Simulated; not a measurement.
# The cost of calculations on Sb2O5

The system is a crystal of composition Sb2O5. A run at the r²SCAN level (14 atoms, 4×4×10 k mesh) took 7.8 min, on 1 thread of an Arm Neoverse V1.

Cell: 14 atoms, space group P4/mmm, edges of 8.952, 8.952 and 3.858 Å, angles of 90°, 22.08 Å³ per atom. Single points with forces, stress, bands on a path, DOS, populations and fields on a grid, computed with an electronic-structure code. Settings: a 4×4×10 k mesh; no spin polarisation. Each run used 1 thread of an Arm Neoverse V1.
- PBE (plane waves to 420 eV with PAW): 4.3 min; no gap, pressure 0.0 GPa, largest force 0.012 eV/Å
- r²SCAN (plane waves to 500 eV with PAW): 7.8 min; gap 0.19 eV, pressure −4.6 GPa, largest force 0.433 eV/Å

No cost ratio is given, since the runs differ in settings.

The r²SCAN run was launched with `dft run input.yaml --threads 1 --pin off --max-ram 2560MiB --backend cpu --events-out ev --progress --plain --runs-dir out`.

Each time is the wall time of a single run on a shared host, where other jobs can slow it. The program was a development build of December 2026, and later builds may differ in speed. Gaps are read on the k mesh, which can miss the band edges. Results belong to these settings; their convergence is not shown here.
